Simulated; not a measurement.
How long does CCSDT(Q) take for CoNH3?

CoNH3 has 5 atoms, and is taken here as neutral and with spin multiplicity 4, which need not be its ground state. A run at the CCSDT(Q)/def2-SVP level (60 basis functions) took 24 s, on one NVIDIA H100 GPU and 2 threads of an AMD EPYC 7R13 (Zen 3).

Neighbour distances: Co–N 2.02 Å, N–H 1.02 Å. Single points, computed with an electronic-structure code. Settings: def2-SVP (60 functions); unrestricted.

Method    Energy (hartree)  Correlation energy (hartree)  Wall time  Hardware                                            Notes
PBE       −1438.73398       –                             19 s       1 thread, AMD EPYC 7R13 (Zen 3)
r²SCAN    −1439.00174       –                             24 s       1 thread, AMD EPYC 7R13 (Zen 3)
HF        −1437.35146       –                             6.0 s      1 thread, AMD EPYC 7R13 (Zen 3)
B3LYP     −1439.09767       –                             18 s       1 thread, AMD EPYC 7R13 (Zen 3)
PBE0      −1438.75671       –                             20 s       1 thread, AMD EPYC 7R13 (Zen 3)
ωB97M-V   −1438.94475       –                             71 s       1 thread, AMD EPYC 7R13 (Zen 3)
B2PLYP    −1438.67736       –                             27 s       1 thread, AMD EPYC 7R13 (Zen 3)                     10 frozen orbitals
RPA@PBE   −1437.89586       −0.60971                      24 s       1 thread, AMD EPYC 7R13 (Zen 3)                     10 frozen orbitals
CCSD(T)   −1437.72986       −0.37839                      43 s       1 thread, AMD EPYC 7R13 (Zen 3)                     10 frozen orbitals
CCSDT(Q)  −1437.73144       −0.37997                      24 s       1 × NVIDIA H100 + 2 threads, AMD EPYC 7R13 (Zen 3)  10 frozen orbitals

No ratio to PBE is drawn for the higher levels, because of different hardware or searches for a lower state. CCSDT(Q) lies 1.58 millihartree below CCSD(T). The T1 diagnostic reaches 0.049, so coupled cluster is less dependable here than usual.

The CCSDT(Q) run was launched with:
    dft run in.yaml --threads 2 --pin off --events-out ev --progress --plain --max-ram 16896MiB --backend cuda --devices 0, --max-vram 18GiB

Times are wall-clock times, each measured once on a shared host, where other jobs can slow it. Other jobs may have used the GPU too. The program was a development build of December 2026, and later builds may differ in speed. Unless noted, its times include a search for a lower state from other starts. Results belong to these settings; their convergence is not shown here.
